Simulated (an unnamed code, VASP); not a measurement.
# What r²SCAN cost for ScGaCl6

The system is a crystal of composition ScGaCl6. A relaxation of cell and atoms at the r²SCAN+rVV10 level (8 atoms, 4×4×4 k mesh) finished in 78 s in the unnamed code, on 4 threads of an Intel Xeon at 2.5 GHz (Skylake/Cascade Lake).

Starting cell: 8 atoms, space group Fm-3m, edges of 6.810 Å, angles of 60°, 27.91 Å³ per atom. Relaxation of cell and atoms, computed with the unnamed code. Settings: plane waves to 500 eV with PAW; a 4×4×4 k mesh; no spin polarisation. r²SCAN+rVV10 took 78 s on 4 threads of an Intel Xeon at 2.5 GHz (Skylake/Cascade Lake). Result: relaxed volume 28.08 Å³/atom, gap 2.24 eV.

The cell is the same as at the start above. Single point with forces and stress, run with VASP 6.6.1. Settings: plane waves to 520 eV with PAW (Cl, Ga_d, Sc_sv); a 4×4×4 k mesh; no spin polarisation. PBEsol result: gap 1.78 eV, pressure 0.0 GPa, largest force 0.029 eV/Å.

The r²SCAN+rVV10 run was launched with `dft run input.yaml --threads 4 --pin off --max-ram 4608MiB --backend cpu --events-out ev --progress --plain --runs-dir out`.

Times are wall-clock times, each measured once on a host shared with other jobs, which makes it rough. The unnamed code was a development build of December 2026, and later builds may differ in speed. Gaps are read on the k mesh, which can miss the band edges. The results hold for the settings shown, and need not be converged.
